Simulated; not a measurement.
# K2Te3: results and run times by method

The system is a crystal of composition K2Te3. A relaxation of cell and atoms at the r²SCAN level (20 atoms, 2×4×8 k mesh) finished in 6.8 min, on 4 threads of an Arm Neoverse V2.

Starting cell: 20 atoms, space group Pnma, edges of 16.042, 10.224 and 4.660 Å, angles of 90°, 38.22 Å³ per atom. Relaxations of cell and atoms, computed with an electronic-structure code. Settings: no spin polarisation. Each one ran with 4 threads of an Arm Neoverse V2.

| Method | Basis | k mesh | Relaxed volume (Å³/atom) | Gap (eV) | Wall time | Notes |
| --- | --- | --- | --- | --- | --- | --- |
| PBE | PAW, 420 eV | 4×4×8 | 38.61 | 0.58 | 13 min | also fields on a grid |
| r²SCAN | PAW, 500 eV | 2×4×8 | 38.21 | 0.84 | 6.8 min |  |

No ratio is drawn from the two times, since the runs differ in settings.

The r²SCAN run was launched with `dft run input.yaml --threads 4 --pin off --max-ram 8192MiB --backend cpu --events-out ev --progress --plain --runs-dir out`.

Times are wall-clock times, each measured once on a host shared with other jobs, which makes it rough. The program was a development build of December 2026, and later builds may differ in speed. Gaps are read on the k mesh, which can miss the band edges. The results hold for the settings shown, and need not be converged.
